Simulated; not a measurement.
# AuPH3Cl3: results and run times by method

AuPH3Cl3 has 8 atoms, and is taken here with a charge of −1 and with spin multiplicity 2. A run at the PBE0-D4/def2-TZVPD level (251 basis functions) needed 20 s, on 4 threads of an Intel Xeon Platinum 8259CL (Cascade Lake). Every run below took under a minute.

Neighbour distances: Au–Cl 2.31 to 2.34 Å, Au–P 2.31 Å, P–H 1.41 Å. Single points, computed with an electronic-structure code. Settings: def2-TZVPD (251 functions); unrestricted; no search from other starts; core potential. Hardware for each run: 4 threads of an Intel Xeon Platinum 8259CL (Cascade Lake).

| Method | Energy (hartree) | Wall time | Notes |
| --- | --- | --- | --- |
| PBE-D4 | −1859.04268 | 9.0 s | started from an earlier run |
| r²SCAN-D4 | −1859.66583 | 19 s | started from an earlier run |
| PBE0-D4 | −1859.13264 | 20 s |  |

No ratio to PBE-D4 is drawn for r²SCAN-D4 or PBE0-D4, because of different settings or a start from an earlier run. The highest filled level lies above zero in at least one run, where the extra charge is then held only by the finite basis.

The PBE0-D4 run was launched with `dft run in.yaml --threads 4 --pin off --events-out ev --progress --plain --max-ram 8704MiB`.

Each time is the wall time of a single run on a host shared with other jobs, which makes it rough. The program was a development build of December 2026, and later builds may differ in speed. Results belong to these settings; their convergence is not shown here.
